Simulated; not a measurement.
What HF and B3LYP cost for HfH5O4Cl

HfH5O4Cl has 11 atoms, and is taken here as neutral and with spin multiplicity 1. A geometry optimisation at the B3LYP-D4/def2-SVP level (131 basis functions) needed 37 s, on 4 threads of an Arm Neoverse V2.

Neighbour distances at the start: Hf–Cl 2.49 Å, Hf–O 1.92 to 1.94 Å, O–H 0.96 to 0.99 Å. No bond of normal length joins HfH3O3Cl and H2O, which come within 2.57 Å. Geometry optimisation, computed with an electronic-structure code. Settings: def2-SVP (131 functions); core potential. B3LYP-D4 took 37 s on 4 threads of an Arm Neoverse V2. Result: energy −812.09486 hartree, dipole 2.76 D.

Neighbour distances at the start: Hf–Cl 2.50 Å, Hf–O 1.92 to 1.93 Å, O–H 0.94 to 0.97 Å. No bond of normal length joins HfH3O3Cl and H2O, which come within 2.57 Å. Geometry optimisation, computed with an electronic-structure code. Settings: def2-SVP (131 functions); core potential. HF took 45 s on 2 threads of an Arm Neoverse V1. Result: energy −809.26995 hartree, dipole 3.13 D.

The B3LYP-D4 run was launched with:
    dft run input.yaml --threads 4 --pin off --max-ram 5120MiB --backend cpu --events-out ev --progress --plain --runs-dir out

Times are wall-clock times, each measured once on a host shared with other jobs, which makes it rough. The times of the program are those of a development build of December 2026. Unless noted, its times include a search for a lower state from other starts. Results belong to these settings; their convergence is not shown here.
